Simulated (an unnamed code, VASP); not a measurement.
# The cost of calculations on AuSbCl4

The system is a crystal of composition AuSbCl4. A relaxation of cell and atoms at the r²SCAN+rVV10 level (6 atoms, 6×6×6 k mesh) needed 3.6 min in the unnamed code, on 2 threads of an Arm Neoverse V2.

Starting cell: 6 atoms, space group I-4, edges of 6.724 Å, angles of 129.9°, 129.9° and 73.6°, 29.13 Å³ per atom. Relaxation of cell and atoms, computed with the unnamed code. Further output: fields on a grid. Settings: plane waves to 500 eV with PAW; a 6×6×6 k mesh; no spin polarisation. r²SCAN+rVV10 took 3.6 min on 2 threads of an Arm Neoverse V2. Result: relaxed volume 27.26 Å³/atom, gap 2.15 eV.

The cell is the same as at the start above. Single point with forces and stress, run with VASP 6.6.1. Settings: plane waves to 500 eV with PAW (Au, Cl, Sb); a 6×6×6 k mesh; no spin polarisation. PBEsol result: gap 2.07 eV, pressure −0.1 GPa, largest force 0.008 eV/Å.

The r²SCAN+rVV10 run was launched with `dft run input.yaml --threads 2 --pin off --max-ram 2211MiB --backend cpu --events-out ev --progress --plain --runs-dir out`.

Each time is the wall time of a single run on a host shared with other jobs, which makes it rough. The times of the unnamed code are those of a development build of December 2026. Gaps are read on the k mesh, which can miss the band edges. Results belong to these settings; their convergence is not shown here.
